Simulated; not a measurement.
# Timings for RbSb2PO8: PBE and r²SCAN

The system is a periodic cell of composition RbSb2PO8. A run at the r²SCAN level (48 atoms, 4×4×2 k mesh) needed 37 min, on 1 thread of an Arm Neoverse N1.

Cell: 48 atoms, space group Cc, edges of 7.300, 7.300 and 15.266 Å, angles of 95.7°, 95.7° and 59.4°, 14.49 Å³ per atom. Single points with forces, stress, populations and field gradients, run with an electronic-structure code. Settings: a 4×4×2 k mesh; no spin polarisation. Hardware for each run: 1 thread of an Arm Neoverse N1.

| Method | Basis | Gap (eV) | Pressure (GPa) | Largest force (eV/Å) | Wall time |
| --- | --- | --- | --- | --- | --- |
| PBE | PAW, 420 eV | 2.16 | 0.4 | 0.160 | 16 min |
| r²SCAN | PAW, 500 eV | 2.75 | −5.7 | 0.668 | 37 min |

No cost ratio is given, since the runs differ in settings.

The r²SCAN run was launched with `dft run input.yaml --threads 1 --pin off --max-ram 3072MiB --backend cpu --events-out ev --progress --plain --runs-dir out`.

Each time is the wall time of a single run on a shared host, where other jobs can slow it. The times of the program are those of a development build of December 2026. Gaps are read on the k mesh, which can miss the band edges. Results belong to these settings; their convergence is not shown here.
